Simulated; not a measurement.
# The cost of calculations on C7HN

C7HN (SMILES C#CC#CC#CC#N) has 9 atoms, and is taken here as neutral and with spin multiplicity 1. A geometry optimisation at the B3LYP-D4/def2-TZVPP level (262 basis functions) took 47 s, on 4 threads of an Arm Neoverse N1.

Neighbour distances at the start: C–N 1.18 Å, C–C 1.23 to 1.36 Å, C–H 1.08 Å. Geometry optimisations, run with an electronic-structure code.
- PBE-D4 (def2-SVP, 117 functions): 2.7 s on 4 threads of an AMD EPYC 7R13 (Zen 3); energy −321.27768 hartree, dipole 5.21 D
- r²SCAN-D4 (def2-TZVPP, 262 functions): 47 s on 4 threads of an Arm Neoverse N1; energy −321.82614 hartree, dipole 5.53 D
- HF (6-31G*, 122 functions): 11 s on 4 threads of an AMD EPYC 7R13 (Zen 3); energy −319.90834 hartree, dipole 5.20 D
- B3LYP-D4 (def2-TZVPP, 262 functions): 47 s on 4 threads of an Arm Neoverse N1; energy −322.02805 hartree, dipole 5.34 D
- PBE0-D4 (def2-TZVPP, 262 functions): 30 s on 4 threads of an Arm Neoverse V2; energy −321.61542 hartree, dipole 5.33 D

No ratio to PBE-D4/def2-SVP is drawn for r²SCAN-D4/def2-TZVPP, B3LYP-D4/def2-TZVPP or PBE0-D4/def2-TZVPP, since the runs differ in hardware and settings.

The B3LYP-D4/def2-TZVPP run was launched with `dft run input.yaml --threads 4 --pin off --max-ram 10240MiB --backend cpu --events-out ev --progress --plain --runs-dir out`.

Each time is the wall time of a single run on a shared host, where other jobs can slow it. The times of the program are those of a development build of December 2026. Unless noted, its times include a search for a lower state from other starts. The results hold for the settings shown, and need not be converged.
